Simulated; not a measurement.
# Timings for C2H7BeS: HF and r²SCAN

C2H7BeS (SMILES [BeH][CH2][SH+]C) has 11 atoms, and is taken here with a charge of +1 and with spin multiplicity 1. A run at the r²SCAN-D4/def2-SVP level (90 basis functions) needed 2.4 s, on 2 threads of an Intel Xeon at 2.5 GHz (Skylake/Cascade Lake). Every run below took under ten seconds.

Neighbour distances include: C–S 1.81 to 1.82 Å, Be–C 1.76 Å, S–H 1.35 Å, C–H 1.09 to 1.10 Å. Single points, computed with an electronic-structure code. Each run used 2 threads of an Intel Xeon at 2.5 GHz (Skylake/Cascade Lake).

| Method | Basis | Energy (hartree) | Wall time | Notes |
| --- | --- | --- | --- | --- |
| r²SCAN-D4 | def2-SVP (90 functions) | −492.76810 | 2.4 s | no search from other starts |
| HF | STO-3G (31 functions) | −486.30247 | 0.35 s |  |

No ratio is drawn from the two times, since the runs differ in settings.

The r²SCAN-D4/def2-SVP run was launched with `dft run input.yaml --threads 2 --pin off --max-ram 4350MiB --events-out events.jsonl --progress --plain --runs-dir runs`.

Times are wall-clock times, each measured once on a shared host, where other jobs can slow it. The times of the program are those of a development build of December 2026. Unless noted, its times include a search for a lower state from other starts. Results belong to these settings; their convergence is not shown here.
